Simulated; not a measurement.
# CH4BNaO at 2 levels of theory: results, times and hardware

CH4BNaO has 8 atoms, and is taken here as neutral and with spin multiplicity 1. A run at the r²SCAN-D4/def2-SVP level (77 basis functions) took 1.2 s, on 2 threads of an Arm Neoverse V1. Every run below took under ten seconds.

Neighbour distances include: Na–O 2.14 Å, B–O 1.19 Å, B–C 1.54 Å, Na–H 1.58 Å. Single points, computed with an electronic-structure code. Each one ran with 2 threads of an Arm Neoverse V1.

| Method | Basis | Energy (hartree) | Wall time | Notes |
| --- | --- | --- | --- | --- |
| r²SCAN-D4 | def2-SVP (77 functions) | −302.62001 | 1.2 s | no search from other starts |
| HF | STO-3G (28 functions) | −297.77166 | 0.10 s |  |

No ratio is drawn from the two times, since the runs differ in settings.

The r²SCAN-D4/def2-SVP run was launched with `dft run input.yaml --threads 2 --pin off --max-ram 4350MiB --events-out events.jsonl --progress --plain --runs-dir runs`.

Times are wall-clock times, each measured once on a host shared with other jobs, which makes it rough. The times of the program are those of a development build of December 2026. Unless noted, its times include a search for a lower state from other starts. The results hold for the settings shown, and need not be converged.
